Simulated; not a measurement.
The cost of calculations on Ge2N2H6

Ge2N2H6 has 10 atoms, and is taken here as neutral and with spin multiplicity 1. A run at the CCSD(T)/def2-TZVP level (194 basis functions) took 83 s, on 4 threads of an Arm Neoverse V2, building on an earlier run. Every run below took under five minutes.

Neighbour distances: Ge–Ge 2.73 Å, Ge–N 1.86 Å, Ge–H 1.55 Å, N–H 1.02 Å. Single points, run with an electronic-structure code. Settings: def2-TZVP (194 functions); no search from other starts; started from an earlier run. Hardware for each run: 4 threads of an Arm Neoverse V2.

Method      Energy (hartree)  Correlation energy (hartree)  HOMO–LUMO gap (eV)  Dipole (D)  Wall time  Notes
BLYP-D4     −4267.26322       –                             4.19                –           1.6 s
PBE-D4      −4266.41891       –                             4.21                –           1.6 s
B97M-V      −4266.39123       –                             4.80                –           7.0 s
r²SCAN-D4   −4267.10478       –                             4.79                0.01        4.3 s      also forces
HF          −4263.19241       –                             12.62               –           1.6 s
B3LYP-D4    −4267.28893       –                             5.89                –           2.6 s
PBE0-D4     −4266.53598       –                             6.35                –           2.6 s
r²SCAN0-D4  −4267.05251       –                             6.72                –           4.7 s
RPA@PBE     −4264.54415       −1.43347                      –                   –           3.6 s      20 frozen orbitals
CCSD(T)     −4264.16364       −0.97118                      –                   –           83 s       20 frozen orbitals

No ratio to PBE-D4 is drawn for the higher levels, because of different settings or a start from an earlier run.

The CCSD(T) run was launched with:
    dft run in.yaml --threads 4 --pin off --events-out ev --progress --plain --max-ram 3916MiB

Times are wall-clock times, each measured once on a shared host, where other jobs can slow it. The times of the program are those of a development build of December 2026. The results hold for the settings shown, and need not be converged.
